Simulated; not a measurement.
# GaNHSF: results and run times by method

GaNHSF has 5 atoms, and is taken here as neutral and with spin multiplicity 1. A run at the r²SCAN-D4/def2-SVP level (83 basis functions) finished in 1.6 s, on 1 thread of an Intel Xeon Platinum 8488C (Sapphire Rapids).

Neighbour distances: Ga–S 2.52 Å, Ga–F 1.79 Å, N–S 1.55 Å, N–H 1.03 Å. Single points, computed with an electronic-structure code. Each run used 1 thread of an Intel Xeon Platinum 8488C (Sapphire Rapids).
- r²SCAN-D4 (def2-SVP, 83 functions; no search from other starts): 1.6 s; energy −2477.61970 hartree
- HF (STO-3G, 38 functions): 1.1 s; energy −2446.24426 hartree

No cost ratio is given, since the runs differ in settings.

The r²SCAN-D4/def2-SVP run was launched with `dft run input.yaml --threads 1 --pin off --max-ram 2610MiB --events-out events.jsonl --progress --plain --runs-dir runs`.

Times are wall-clock times, each measured once on a host shared with other jobs, which makes it rough. The times of the program are those of a development build of December 2026. Unless noted, its times include a search for a lower state from other starts. The results hold for the settings shown, and need not be converged.
